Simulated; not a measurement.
# Timings for AlSi53H: r²SCAN and HSE06

The system is a supercell of composition AlSi53H with a charge of −1 per cell. A run at the HSE06 level (55 atoms, 1×1×1 shifted k mesh) finished in 3.0 min, on 8 threads of an Arm Neoverse V2, building on an earlier run. Every run below took under five minutes.

Cell: 55 atoms, edges of 11.603 Å, angles of 60°, 20.08 Å³ per atom. Single points with forces, computed with an electronic-structure code. Settings: spin-polarised; total moment held. Each run used 8 threads of an Arm Neoverse V2.
- r²SCAN (plane waves to 500 eV with PAW (an earlier set); 2×2×2 shifted mesh): 1.7 min; no gap, largest force 0.154 eV/Å, net moment 1.00 μB
- HSE06 (plane waves to 420 eV with PAW (an earlier set); 1×1×1 shifted mesh; started from an earlier run; also populations, field gradients and analysis of states): 3.0 min; largest force 0.313 eV/Å

No cost ratio is given, since the runs differ in settings. At one k point in this cell, the results of HSE06 may be off.

The HSE06 run was launched with `dft run input.yaml --threads 8 --pin off --max-ram 18841MiB --backend cpu --events-out ev --progress --plain --runs-dir out`.

Times are wall-clock times, each measured once on a shared host, where other jobs can slow it. The program was a development build of December 2026, and later builds may differ in speed. With spin, its times can include a search for a lower state. The results hold for the settings shown, and need not be converged.
